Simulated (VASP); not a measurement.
# Al2O5 at 2 levels of theory: results, times and hardware

The system is a crystal of composition Al2O5. A run at the r²SCAN level (7 atoms, 10×10×8 k mesh) finished in 38 min in VASP, with 1 MPI rank on an Intel Xeon.

Cell: 7 atoms, space group C2/m, edges of 6.088, 6.088 and 3.742 Å, angles of 91.6°, 91.6° and 29°, 9.61 Å³ per atom. Single points with forces and stress, computed with VASP 6.6.1. Settings: a 10×10×8 k mesh; no spin polarisation.
- PBE (plane waves to 520 eV with PAW (Al, O)): 5.0 min with 1 MPI rank on an Intel Xeon 6975P-C (Granite Rapids); gap 1.40 eV, pressure 0.2 GPa, largest force 0.164 eV/Å
- r²SCAN (plane waves to 660 eV with PAW (Al, O)): 38 min with 1 MPI rank on an Intel Xeon; gap 1.90 eV, pressure −6.7 GPa, largest force 0.177 eV/Å

No ratio is drawn from the two times, since the runs differ in hardware and settings. The time of r²SCAN includes a first step with PBE, which took 10 min. A busy host probably lengthened the run of PBE.

Each step of the r²SCAN run was launched with `mpirun -np 1 vasp_std > vasp.out`.

Times are wall-clock times, each measured once on a host shared with other jobs, which makes it rough. Gaps are read on the k mesh, which can miss the band edges. Results belong to these settings; their convergence is not shown here.
